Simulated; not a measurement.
# C5H4ClN: results and run times by method

C5H4ClN (SMILES C=C(Cl)C(=C)C#N) has 11 atoms, and is taken here as neutral and with spin multiplicity 1. A run at the CCSD(T)/def2-SVP level (122 basis functions) finished in 19 s, on 2 threads of an Intel Xeon at 2.7 GHz.

Neighbour distances: C–Cl 1.74 Å, C–N 1.16 Å, C–C 1.34 to 1.48 Å, C–H 1.09 Å. Single points, run with an electronic-structure code. Hardware for each run: 2 threads of an Intel Xeon at 2.7 GHz.

| Method | Basis | Energy (hartree) | Correlation energy (hartree) | Wall time | Notes |
| --- | --- | --- | --- | --- | --- |
| MP2 | def2-TZVPP (284 functions) | −706.82582 | −1.16082 | 13 s | 11 frozen orbitals |
| CCSD(T) | def2-SVP (122 functions) | −706.25209 | −1.02407 | 19 s | 11 frozen orbitals |

No ratio is drawn from the two times, since the runs differ in settings.

Another geometry was used too. Neighbour distances: C–Cl 1.73 Å, C–N 1.15 Å, C–C 1.33 to 1.46 Å, C–H 1.08 Å. Single point, run with an electronic-structure code. Settings: def2-SVP (122 functions); no search from other starts. r²SCAN-D4 took 2.8 s on 2 threads of an Intel Xeon at 2.7 GHz. Result: energy −707.32316 hartree.

The CCSD(T)/def2-SVP run was launched with `dft run input.yaml --threads 2 --pin off --max-ram 4350MiB --events-out events.jsonl --progress --plain --runs-dir runs`.

Each time is the wall time of a single run on a host shared with other jobs, which makes it rough. The program was a development build of December 2026, and later builds may differ in speed. Unless noted, its times include a search for a lower state from other starts. The results hold for the settings shown, and need not be converged.
